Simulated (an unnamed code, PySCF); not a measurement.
# Bi2 at 10 levels of theory: results, times and hardware

Bi2 has 2 atoms, and is taken here with a charge of +1 and with spin multiplicity 2. A run at the CCSD(T)/def2-QZVPP level (164 basis functions) finished in 14 s in the unnamed code, on one NVIDIA H100 GPU and 2 threads of an AMD EPYC 7R13 (Zen 3).

Neighbour distances: Bi–Bi 2.61 Å. Single points, run with the unnamed code. Settings: unrestricted; core potential.

| Method | Basis | Energy (hartree) | Correlation energy (hartree) | Wall time | Hardware | Notes |
| --- | --- | --- | --- | --- | --- | --- |
| PBE-D4 | def2-TZVPP (100 functions) | −429.08341 | – | 5.5 s | 2 threads, AMD EPYC 7R13 (Zen 3) |  |
| r²SCAN-D4 | def2-TZVPP (100 functions) | −429.21755 | – | 17 s | 2 threads, AMD EPYC 7R13 (Zen 3) |  |
| B3LYP-D4 | def2-TZVPP (100 functions) | −429.17113 | – | 7.0 s | 2 threads, AMD EPYC 7R13 (Zen 3) |  |
| PBE0-D4 | def2-TZVPP (100 functions) | −429.02483 | – | 6.5 s | 2 threads, AMD EPYC 7R13 (Zen 3) |  |
| ωB97M-V | def2-TZVPP (100 functions) | −428.87407 | – | 31 s | 2 threads, AMD EPYC 7R13 (Zen 3) |  |
| B2PLYP | def2-TZVPP (100 functions) | −428.56786 | – | 12 s | 2 threads, AMD EPYC 7R13 (Zen 3) | 8 frozen orbitals |
| CCSD(T) | def2-TZVPP (100 functions) | −427.66334 | −0.75638 | 11 s | 1 × NVIDIA H100 + 2 threads, AMD EPYC 7R13 (Zen 3) | 8 frozen orbitals |
| CCSD(T) | def2-QZVPP (164 functions) | −427.88053 | −0.97080 | 14 s | 1 × NVIDIA H100 + 2 threads, AMD EPYC 7R13 (Zen 3) | 8 frozen orbitals |

No ratio to PBE-D4/def2-TZVPP is drawn for the higher levels, because of different hardware or settings or searches for a lower state. ⟨S²⟩ of the unrestricted determinant reaches 1.39, against 0.75 for a pure spin state. The T1 diagnostic reaches 0.050, so coupled cluster is less dependable here than usual.

Another geometry was used too. Neighbour distances: Bi–Bi 2.77 Å. Single points with forces, run with PySCF 2.14.0. Settings: Bi def2-SVP with ECP60 (52 functions); unrestricted; density fitting; started from an earlier run. Each run used 2 threads of an Intel Xeon Platinum 8259CL (Cascade Lake).

| Method | Energy (hartree) |
| --- | --- |
| PBE | −429.07232 |
| HF | −426.88257 |
| PBE0 | −429.01291 |

No ratio to PBE is drawn for PBE0, because of a start from an earlier run.

The CCSD(T)/def2-QZVPP run was launched with `dft run in.yaml --threads 2 --pin off --events-out ev --progress --plain --max-ram 32768MiB --backend cuda --devices 0, --max-vram 18GiB`.

Each time is the wall time of a single run on a shared host, where other jobs can slow it. Other jobs may have used the GPU too. The times of the unnamed code are those of a development build of December 2026. Unless noted, its times include a search for a lower state from other starts. Results belong to these settings; their convergence is not shown here.
